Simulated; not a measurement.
# Timings for Ga2HF: PBE, CCSDT(Q) and more

Ga2HF has 4 atoms, and is taken here as neutral and with spin multiplicity 1. A run at the CCSDT(Q)/cc-pVDZ level (73 basis functions) needed 21 s, on 1 thread of an Arm Neoverse V1.

Neighbour distances: Ga–Ga 2.71 Å, Ga–F 1.77 Å, Ga–H 1.78 Å. Single points, run with an electronic-structure code. Settings: cc-pVDZ (73 functions). Each run used 1 thread of an Arm Neoverse V1.

| Method | Energy (hartree) | Correlation energy (hartree) | HOMO–LUMO gap (eV) | Dipole (D) | Wall time | Notes |
| --- | --- | --- | --- | --- | --- | --- |
| PBE | −3949.44229 | – | 2.31 | – | 1.5 s |  |
| B97M-V | −3949.33792 | – | – | – | 10 s |  |
| r²SCAN | −3950.04386 | – | – | – | 4.5 s |  |
| HF | −3946.47559 | – | 8.77 | 2.68 | 2.1 s | also forces |
| B3LYP | −3950.22316 | – | – | – | 2.8 s |  |
| PBE0 | −3949.51291 | – | 3.99 | – | 2.9 s |  |
| ωB97M-V | −3949.88448 | – | 7.74 | – | 13 s |  |
| PBE-QIDH | −3948.67304 | – | – | – | 4.3 s | 29 frozen orbitals |
| RPA@PBE | −3946.92089 | −0.50064 | – | – | 6.5 s | 29 frozen orbitals |
| MRCISD+Q(8,8) | −3946.80891 | – | – | – | 87 s | frozen core |
| CCSD(T) | −3946.80888 | −0.33329 | – | – | 2.4 s | 29 frozen orbitals |
| BCCD(T) | −3946.80913 | −0.33354 | – | – | 2.7 s | 29 frozen orbitals |
| CCSDT(Q) | −3946.81081 | −0.33522 | – | – | 21 s | 29 frozen orbitals |

With matching settings and hardware, MRCISD+Q(8,8) took about 57 times as long as PBE, CCSD(T) about 1.6 times and CCSDT(Q) about 14 times. CCSDT(Q) lies 1.93 millihartree below CCSD(T).

Another geometry was used too. Neighbour distances: Ga–Ga 2.76 Å, Ga–F 1.79 Å, Ga–H 1.77 Å. The geometry need not be a minimum. Single points, computed with an electronic-structure code. Settings: cc-pVDZ (73 functions). Each run used 1 thread of an Arm Neoverse V1.

| Method | Energy (hartree) | Correlation energy (hartree) | HOMO–LUMO gap (eV) | Wall time | Notes |
| --- | --- | --- | --- | --- | --- |
| PBE | −3949.44244 | – | 2.30 | 1.6 s |  |
| MP2 | −3946.77447 | −0.29825 | – | 1.8 s | 29 frozen orbitals |

With matching settings and hardware, MP2 took about 1.1 times as long as PBE.

The CCSDT(Q) run was launched with `dft run in.yaml --threads 1 --pin off --events-out ev --progress --plain --max-ram 2393MiB`.

Each time is the wall time of a single run on a host shared with other jobs, which makes it rough. The times of the program are those of a development build of December 2026. Unless noted, its times include a search for a lower state from other starts. The results hold for the settings shown, and need not be converged.
